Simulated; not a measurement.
How long does CCSD(T) take for SiNH4OF3?

SiNH4OF3 has 10 atoms, and is taken here as neutral and with spin multiplicity 1. A run at the CCSD(T)/def2-TZVPP level (253 basis functions) took 4.8 s, on one NVIDIA H100 GPU and 4 threads of an AMD EPYC 7R13 (Zen 3).

Neighbour distances include: Si–F 1.60 to 1.61 Å, Si–O 1.64 Å, Si–N 2.14 Å, O–H 0.96 Å. The geometry need not be a minimum. Single points, computed with an electronic-structure code.

Method     Basis                       Energy (hartree)  Correlation energy (hartree)  HOMO–LUMO gap (eV)  Wall time  Hardware                                            Notes
LDA        def2-TZVPP (253 functions)  −717.83675        –                             –                   1.2 s      4 threads, AMD EPYC 7R13 (Zen 3)
PBE-D4     def2-TZVPP (253 functions)  −721.30767        –                             –                   1.6 s      4 threads, AMD EPYC 7R13 (Zen 3)
B97M-V     def2-TZVPP (253 functions)  −721.67433        –                             –                   4.8 s      4 threads, AMD EPYC 7R13 (Zen 3)
r²SCAN-D4  def2-TZVPP (253 functions)  −721.68077        –                             –                   2.9 s      4 threads, AMD EPYC 7R13 (Zen 3)
B3LYP-D4   def2-TZVPP (253 functions)  −721.91988        –                             –                   2.4 s      4 threads, AMD EPYC 7R13 (Zen 3)
PBE0-D4    def2-TZVPP (253 functions)  −721.34060        –                             8.91                2.3 s      4 threads, AMD EPYC 7R13 (Zen 3)
ωB97M-V    def2-TZVPP (253 functions)  −721.75912        –                             –                   6.0 s      4 threads, AMD EPYC 7R13 (Zen 3)
B2PLYP     def2-TZVPP (253 functions)  −721.52772        –                             –                   4.5 s      4 threads, AMD EPYC 7R13 (Zen 3)                    10 frozen orbitals
MP2        def2-QZVPP (475 functions)  −720.87174        −1.46181                      –                   6.0 s      1 × NVIDIA H100 + 4 threads, AMD EPYC 7R13 (Zen 3)  10 frozen orbitals
RPA@PBE    def2-TZVPP (253 functions)  −721.33255        −2.02881                      –                   4.3 s      4 threads, AMD EPYC 7R13 (Zen 3)                    10 frozen orbitals
CCSD(T)    def2-TZVPP (253 functions)  −720.77590        −1.39664                      –                   4.8 s      1 × NVIDIA H100 + 4 threads, AMD EPYC 7R13 (Zen 3)  10 frozen orbitals

With matching settings and hardware, ωB97M-V/def2-TZVPP took about 3.9 times as long as PBE-D4/def2-TZVPP, B2PLYP/def2-TZVPP about 2.9 times and RPA@PBE/def2-TZVPP about 2.8 times. No ratio to PBE-D4/def2-TZVPP is drawn for MP2/def2-QZVPP or CCSD(T)/def2-TZVPP, since the runs differ in hardware or settings.

Neighbour distances at the start include: Si–F 1.60 to 1.61 Å, Si–O 1.65 Å, Si–N 2.12 Å, O–H 0.96 Å. Geometry optimisation, run with an electronic-structure code. Settings: def2-TZVP (216 functions). PBE0-D4 took 19 s on one NVIDIA H100 GPU and 4 threads of an AMD EPYC 7R13 (Zen 3). Result: energy −721.33655 hartree, dipole 4.53 D.

The CCSD(T)/def2-TZVPP run was launched with:
    dft run in.yaml --threads 4 --pin off --events-out ev --progress --plain --max-ram 66560MiB --backend cuda --devices 0, --max-vram 37GiB

Each time is the wall time of a single run on a shared host, where other jobs can slow it. Other jobs may have used the GPU too. The program was a development build of December 2026, and later builds may differ in speed. Unless noted, its times include a search for a lower state from other starts. The results hold for the settings shown, and need not be converged.
